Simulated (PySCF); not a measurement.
Timings for C3H4FNOSi: LDA, PBE0 and more

C3H4FNOSi (SMILES N#C[SiH2]OC=CF) has 11 atoms, and is taken here as neutral and with spin multiplicity 1. An NMR calculation at the PBE0/pcSseg-1 level (146 basis functions) finished in 9.5 s in PySCF, on 1 thread of an Intel Xeon 6975P-C (Granite Rapids). Every run below took under a minute.

Neighbour distances include: Si–O 1.67 Å, Si–C 1.86 Å, C–F 1.34 Å, C–O 1.35 Å. NMR calculations, computed with PySCF 2.14.0 (with in-house routines). Settings: pcSseg-1 (146 functions); density fitting. Each run used 1 thread of an Intel Xeon 6975P-C (Granite Rapids).

Method     Mean C shielding (ppm)  Mean H shielding (ppm)  HOMO–LUMO gap (eV)  Wall time
LDA        43.1                    24.94                   3.98                11 s
OPBE       58.3                    25.55                   4.14                14 s
CAM-B3LYP  45.5                    25.78                   8.83                12 s
LC-ωPBE    50.0                    25.76                   11.34               17 s
PBE0       50.1                    25.65                   6.29                9.5 s

At the same numerical settings on the same kind of machine, PBE0 took about 0.84 times as long as LDA. A ratio under one can come from fewer iterations or a quieter host.

Each time is the wall time of a single run on a shared host, where other jobs can slow it. The results hold for the settings shown, and need not be converged.
